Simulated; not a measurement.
# Timings for C4H7NOS2: HF and r²SCAN

C4H7NOS2 (SMILES COC(C#N)SSC) has 15 atoms, and is taken here as neutral and with spin multiplicity 1. A run at the r²SCAN-D4/def2-SVP level (155 basis functions) needed 2.3 s, on 4 threads of an Arm Neoverse V1.

Neighbour distances include: S–S 2.01 Å, C–S 1.82 to 1.90 Å, C–O 1.37 to 1.41 Å, C–N 1.14 Å. Single points, computed with an electronic-structure code. Each run used 4 threads of an Arm Neoverse V1.
- r²SCAN-D4 (def2-SVP, 155 functions; no search from other starts): 2.3 s; energy −1082.27561 hartree
- HF (STO-3G, 55 functions): 0.24 s; energy −1067.60464 hartree

No cost ratio is given, since the runs differ in settings.

The r²SCAN-D4/def2-SVP run was launched with `dft run input.yaml --threads 4 --pin off --max-ram 7830MiB --events-out events.jsonl --progress --plain --runs-dir runs`.

Times are wall-clock times, each measured once on a host shared with other jobs, which makes it rough. The times of the program are those of a development build of December 2026. Unless noted, its times include a search for a lower state from other starts. The results hold for the settings shown, and need not be converged.
